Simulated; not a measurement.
# Timings for CrS2O2: PBE, PBE0 and more

CrS2O2 has 5 atoms, and is taken here with a charge of −2 and with spin multiplicity 3, which need not be its ground state. A run at the PBE0-D4/def2-TZVPD level (220 basis functions) needed 53 s, on 4 threads of an Intel Xeon at 2.5 GHz. Every run below took under a minute.

Neighbour distances: Cr–S 2.14 Å, Cr–O 1.59 Å. Single points, run with an electronic-structure code. Settings: def2-TZVPD (220 functions); unrestricted; no search from other starts. Each one ran with 4 threads of an Intel Xeon at 2.5 GHz.

| Method | Energy (hartree) | Wall time | Notes |
| --- | --- | --- | --- |
| PBE-D4 | −1990.80544 | 11 s | started from an earlier run |
| r²SCAN-D4 | −1991.34468 | 19 s | started from an earlier run |
| PBE0-D4 | −1990.79145 | 53 s |  |

No ratio to PBE-D4 is drawn for r²SCAN-D4 or PBE0-D4, because of different settings or a start from an earlier run. The highest filled level lies above zero in at least one run, where the extra charge is then held only by the finite basis.

The PBE0-D4 run was launched with `dft run in.yaml --threads 4 --pin off --events-out ev --progress --plain --max-ram 3916MiB`.

Each time is the wall time of a single run on a shared host, where other jobs can slow it. The times of the program are those of a development build of December 2026. Results belong to these settings; their convergence is not shown here.
